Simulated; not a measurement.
# How long does B3LYP take for GeSiH6OF2?

GeSiH6OF2 has 11 atoms, and is taken here as neutral and with spin multiplicity 1. A geometry optimisation at the B3LYP-D4/def2-SVP level (122 basis functions) finished in 26 s, on 4 threads of an Arm Neoverse V2. Every run below took under a minute.

Neighbour distances at the start include: Ge–F 1.73 to 1.74 Å, Ge–O 1.76 Å, Ge–H 1.52 Å, Si–H 1.47 to 1.49 Å. No bond of normal length joins GeH2OF2 and SiH4, which come within 1.69 Å. Geometry optimisation, run with an electronic-structure code. Settings: def2-SVP (122 functions). B3LYP-D4 took 26 s on 4 threads of an Arm Neoverse V2. Result: energy −2644.60047 hartree, dipole 0.98 D.

Neighbour distances at the start include: Ge–F 1.71 Å, Ge–O 1.73 Å, Ge–H 1.53 Å, Si–H 1.47 to 1.48 Å. No bond of normal length joins GeH2OF2 and SiH4, which come within 1.88 Å. Geometry optimisation, computed with an electronic-structure code. Settings: def2-SVP (122 functions). HF took 27 s on 2 threads of an Intel Xeon 6975P-C (Granite Rapids). Result: energy −2641.04402 hartree, dipole 1.68 D.

The B3LYP-D4 run was launched with `dft run input.yaml --threads 4 --pin off --max-ram 5120MiB --backend cpu --events-out ev --progress --plain --runs-dir out`.

Each time is the wall time of a single run on a shared host, where other jobs can slow it. The times of the program are those of a development build of December 2026. Unless noted, its times include a search for a lower state from other starts. Results belong to these settings; their convergence is not shown here.
